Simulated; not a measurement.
P2S2: results and run times by method

P2S2 has 4 atoms, and is taken here as neutral and with spin multiplicity 1. A run at the PBE0-D4/def2-TZVPD level (178 basis functions) finished in 2.0 s, on 4 threads of an AMD EPYC 7R43 (Zen 3), building on an earlier run. Every run below took under ten seconds.

Neighbour distances: P–S 2.00 to 2.24 Å, P–P 2.21 Å. Single points, run with an electronic-structure code. Settings: def2-TZVPD (178 functions); no search from other starts; started from an earlier run. Each one ran with 4 threads of an AMD EPYC 7R43 (Zen 3).

Method     Energy (hartree)  HOMO–LUMO gap (eV)  Wall time
PBE-D4     −1478.51372       0.25                1.2 s
r²SCAN-D4  −1479.03881       0.33                2.8 s
PBE0-D4    −1478.60871       1.72                2.0 s

No ratio to PBE-D4 is drawn for r²SCAN-D4 or PBE0-D4, because of a start from an earlier run.

The PBE0-D4 run was launched with:
    dft run in.yaml --threads 4 --pin off --events-out ev --progress --plain --max-ram 3916MiB

Times are wall-clock times, each measured once on a host shared with other jobs, which makes it rough. The program was a development build of December 2026, and later builds may differ in speed. Results belong to these settings; their convergence is not shown here.
